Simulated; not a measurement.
# CH5S2 at 6 levels of theory: results, times and hardware

CH5S2 (SMILES C[SH+]S) has 8 atoms, and is taken here with a charge of +1 and with spin multiplicity 1. A run at the CCSD(T)/def2-TZVPP level (185 basis functions) needed 41 s, on 2 threads of an Arm Neoverse V1. Every run below took under a minute.

Neighbour distances: S–S 2.04 Å, C–S 1.79 Å, S–H 1.35 Å, C–H 1.09 Å. Single points, computed with an electronic-structure code. Settings: def2-TZVPP (185 functions). Each one ran with 2 threads of an Arm Neoverse V1.

| Method | Energy (hartree) | Correlation energy (hartree) | HOMO–LUMO gap (eV) | Wall time | Notes |
| --- | --- | --- | --- | --- | --- |
| PBE-D4 | −836.85375 | – | – | 2.2 s |  |
| r²SCAN-D4 | −837.16813 | – | – | 4.9 s |  |
| B3LYP-D4 | −837.29473 | – | – | 3.4 s |  |
| PBE0-D4 | −836.92449 | – | 6.65 | 3.0 s |  |
| ωB97M-V | −837.17019 | – | – | 10 s |  |
| CCSD(T) | −836.21000 | −0.60174 | – | 41 s | 11 frozen orbitals |

With matching settings and hardware, r²SCAN-D4 took about 2.2 times as long as PBE-D4, ωB97M-V about 4.5 times and CCSD(T) about 19 times.

The CCSD(T) run was launched with `dft run in.yaml --threads 2 --pin off --events-out ev --progress --plain --max-ram 4352MiB`.

Each time is the wall time of a single run on a shared host, where other jobs can slow it. The times of the program are those of a development build of December 2026. Unless noted, its times include a search for a lower state from other starts. Results belong to these settings; their convergence is not shown here.
